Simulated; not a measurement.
Timings for B3H5Se: BLYP, CCSD(T) and more

B3H5Se (SMILES BBB[SeH]) has 9 atoms, and is taken here as neutral and with spin multiplicity 1. A run at the CCSD(T)/def2-TZVPP level (211 basis functions) finished in 2.2 min, on 2 threads of an Arm Neoverse V1. Every run below took under five minutes.

Neighbour distances: B–Se 1.91 Å, B–B 1.62 to 1.65 Å, Se–H 1.47 Å, B–H 1.20 to 1.21 Å. Single points, run with an electronic-structure code. Each run used 2 threads of an Arm Neoverse V1.

Method        Basis                       Energy (hartree)  Correlation energy (hartree)  HOMO–LUMO gap (eV)  Dipole (D)  Wall time  Notes
BLYP-D4       def2-TZVPP (211 functions)  −2479.08642       –                             3.84                –           3.0 s
revPBE-D4     def2-TZVPP (211 functions)  −2478.88189       –                             3.89                –           2.8 s
B97M-V        def2-TZVPP (211 functions)  −2478.68565       –                             4.36                –           14 s
r²SCAN-D4     def2-TZVPP (211 functions)  −2479.01809       –                             4.39                0.65        6.0 s      also forces
CAM-B3LYP-D4  def2-TZVPP (211 functions)  −2479.15457       –                             8.20                –           4.7 s
HSE06-D4      def2-TZVPP (211 functions)  −2478.68617       –                             5.08                –           4.3 s
PBE0-D4       def2-TZVPP (211 functions)  −2478.68971       –                             5.85                –           3.9 s
PBE-QIDH      def2-TZVPP (211 functions)  −2478.35056       –                             –                   –           7.5 s      12 frozen orbitals
MP2           def2-QZVPP (410 functions)  −2477.73298       −0.88983                      –                   –           27 s       12 frozen orbitals
RPA@PBE       def2-TZVPP (211 functions)  −2477.73858       −0.99791                      –                   –           6.0 s      12 frozen orbitals
CCSD(T)       def2-TZVPP (211 functions)  −2477.43183       −0.63944                      –                   –           2.2 min    12 frozen orbitals

On like hardware and at like settings, PBE-QIDH/def2-TZVPP took about 2.5 times as long as BLYP-D4/def2-TZVPP, RPA@PBE/def2-TZVPP about 2.0 times and CCSD(T)/def2-TZVPP about 43 times. No ratio to BLYP-D4/def2-TZVPP is drawn for r²SCAN-D4/def2-TZVPP or MP2/def2-QZVPP, since the runs differ in settings.

The CCSD(T)/def2-TZVPP run was launched with:
    dft run in.yaml --threads 2 --pin off --events-out ev --progress --plain --max-ram 4352MiB

Each time is the wall time of a single run on a shared host, where other jobs can slow it. The program was a development build of December 2026, and later builds may differ in speed. Unless noted, its times include a search for a lower state from other starts. The results hold for the settings shown, and need not be converged.
